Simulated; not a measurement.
# Timings for SiPH2OF: LDA, CCSD(T) and more

SiPH2OF has 6 atoms, and is taken here as neutral and with spin multiplicity 1. A run at the CCSD(T)/def2-TZVPP level (174 basis functions) finished in 37 s, on 2 threads of an Arm Neoverse V1. Every run below took under a minute.

Neighbour distances: Si–F 1.62 Å, P–O 1.66 Å, Si–O 1.64 Å, P–H 1.42 to 1.43 Å. Single points, computed with an electronic-structure code. Each one ran with 2 threads of an Arm Neoverse V1.

| Method | Basis | Energy (hartree) | Correlation energy (hartree) | HOMO–LUMO gap (eV) | Dipole (D) | Wall time | Notes |
| --- | --- | --- | --- | --- | --- | --- | --- |
| LDA | def2-TZVPP (174 functions) | −803.70801 | – | 3.70 | – | 1.0 s |  |
| BLYP-D4 | def2-TZVPP (174 functions) | −807.29698 | – | 3.77 | – | 1.7 s |  |
| B97M-V | def2-TZVPP (174 functions) | −807.07521 | – | 4.19 | – | 9.5 s |  |
| r²SCAN-D4 | def2-TZVPP (174 functions) | −807.16414 | – | 4.10 | 0.93 | 4.6 s | also forces |
| HF | def2-mTZVP (93 functions) | −805.29594 | – | – | – | 1.4 s |  |
| HSE06-D4 | def2-TZVPP (174 functions) | −806.84958 | – | 4.96 | – | 2.8 s |  |
| PBE0-D4 | def2-TZVPP (174 functions) | −806.87038 | – | 5.74 | – | 2.6 s |  |
| r²SCANh-D4 | def2-TZVPP (174 functions) | −807.14950 | – | 4.84 | – | 4.8 s |  |
| PBE-QIDH | def2-TZVPP (174 functions) | −806.67163 | – | – | – | 4.7 s | 12 frozen orbitals |
| MP2 | def2-QZVPP (314 functions) | −806.15223 | −0.79529 | – | – | 12 s | 12 frozen orbitals |
| RPA@PBE | def2-TZVPP (174 functions) | −806.44580 | −1.17797 | – | – | 4.0 s | 12 frozen orbitals |
| CCSD(T) | def2-TZVPP (174 functions) | −806.11738 | −0.78874 | – | – | 37 s | 12 frozen orbitals |

With matching settings and hardware, PBE-QIDH/def2-TZVPP took about 4.7 times as long as LDA/def2-TZVPP, RPA@PBE/def2-TZVPP about 4.0 times and CCSD(T)/def2-TZVPP about 37 times. No ratio to LDA/def2-TZVPP is drawn for r²SCAN-D4/def2-TZVPP or MP2/def2-QZVPP, since the runs differ in settings.

The CCSD(T)/def2-TZVPP run was launched with `dft run in.yaml --threads 2 --pin off --events-out ev --progress --plain --max-ram 4352MiB`.

Times are wall-clock times, each measured once on a shared host, where other jobs can slow it. The times of the program are those of a development build of December 2026. Unless noted, its times include a search for a lower state from other starts. Results belong to these settings; their convergence is not shown here.
